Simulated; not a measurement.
How long does CCSD(T) take for C2H7InO?

C2H7InO (SMILES C[CH](O)[InH2]) has 11 atoms, and is taken here as neutral and with spin multiplicity 1. A run at the CCSD(T)/def2-TZVPP level (241 basis functions) finished in 3.2 min, on 4 threads of an Arm Neoverse V2.

Neighbour distances include: In–C 2.19 Å, C–O 1.43 Å, C–C 1.51 Å, In–H 1.73 Å. Single points, run with an electronic-structure code. Settings: core potential. Each run used 4 threads of an Arm Neoverse V2.

Method     Basis                       Energy (hartree)  Correlation energy (hartree)  HOMO–LUMO gap (eV)  Dipole (D)  Wall time  Notes
LDA        def2-TZVPP (241 functions)  −344.16874        –                             3.33                –           1.4 s
BLYP-D4    def2-TZVPP (241 functions)  −345.70333        –                             3.40                –           2.4 s
B97M-V     def2-TZVPP (241 functions)  −345.77883        –                             3.75                –           9.0 s
r²SCAN-D4  def2-TZVPP (241 functions)  −345.77909        –                             3.97                1.99        5.5 s      also forces
BHLYP-D4   def2-TZVPP (241 functions)  −345.63264        –                             7.08                –           3.2 s
HSE06-D4   def2-TZVPP (241 functions)  −345.61041        –                             4.61                –           3.2 s
PBE0-D4    def2-TZVPP (241 functions)  −345.62092        –                             5.36                –           3.1 s
B2PLYP     def2-TZVPP (241 functions)  −345.45173        –                             –                   –           6.5 s      7 frozen orbitals
MP2        def2-QZVPP (463 functions)  −345.02204        −1.12062                      –                   –           23 s       7 frozen orbitals
RPA@PBE    def2-TZVPP (241 functions)  −345.24331        −1.40494                      –                   –           7.0 s      7 frozen orbitals
CCSD(T)    def2-TZVPP (241 functions)  −344.84417        −0.95154                      –                   –           3.2 min    7 frozen orbitals

With matching settings and hardware, B2PLYP/def2-TZVPP took about 4.6 times as long as LDA/def2-TZVPP, RPA@PBE/def2-TZVPP about 5.0 times and CCSD(T)/def2-TZVPP about 140 times. No ratio to LDA/def2-TZVPP is drawn for r²SCAN-D4/def2-TZVPP or MP2/def2-QZVPP, since the runs differ in settings.

The CCSD(T)/def2-TZVPP run was launched with:
    dft run in.yaml --threads 4 --pin off --events-out ev --progress --plain --max-ram 10444MiB

Times are wall-clock times, each measured once on a host shared with other jobs, which makes it rough. The program was a development build of December 2026, and later builds may differ in speed. Unless noted, its times include a search for a lower state from other starts. The results hold for the settings shown, and need not be converged.
